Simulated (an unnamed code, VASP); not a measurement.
# Timings for LiTaS2: PBEsol and r²SCAN

The system is a crystal of composition LiTaS2. A relaxation of cell and atoms at the r²SCAN+rVV10 level (8 atoms, 6×6×6 k mesh) needed 22 s in the unnamed code, on 4 threads of an Arm Neoverse V2.

Starting cell: 8 atoms, space group I4_1/amd, edges of 6.064 Å, angles of 132°, 132° and 70.2°, 15.06 Å³ per atom. Relaxation of cell and atoms, computed with the unnamed code. Settings: plane waves to 500 eV with PAW; a 6×6×6 k mesh; no spin polarisation. r²SCAN+rVV10 took 22 s on 4 threads of an Arm Neoverse V2. Result: relaxed volume 15.35 Å³/atom, no gap.

The cell is the same as at the start above. Single point with forces and stress, computed with VASP 6.6.1. Settings: plane waves to 750 eV with PAW (Li_sv, S, Ta_pv); a 6×6×6 k mesh; no spin polarisation; PBEsol. Result: no gap, pressure 0.2 GPa, largest force 0.019 eV/Å.

The r²SCAN+rVV10 run was launched with `dft run input.yaml --threads 4 --pin off --max-ram 4608MiB --backend cpu --events-out ev --progress --plain --runs-dir out`.

Times are wall-clock times, each measured once on a host shared with other jobs, which makes it rough. The times of the unnamed code are those of a development build of December 2026. Results belong to these settings; their convergence is not shown here.
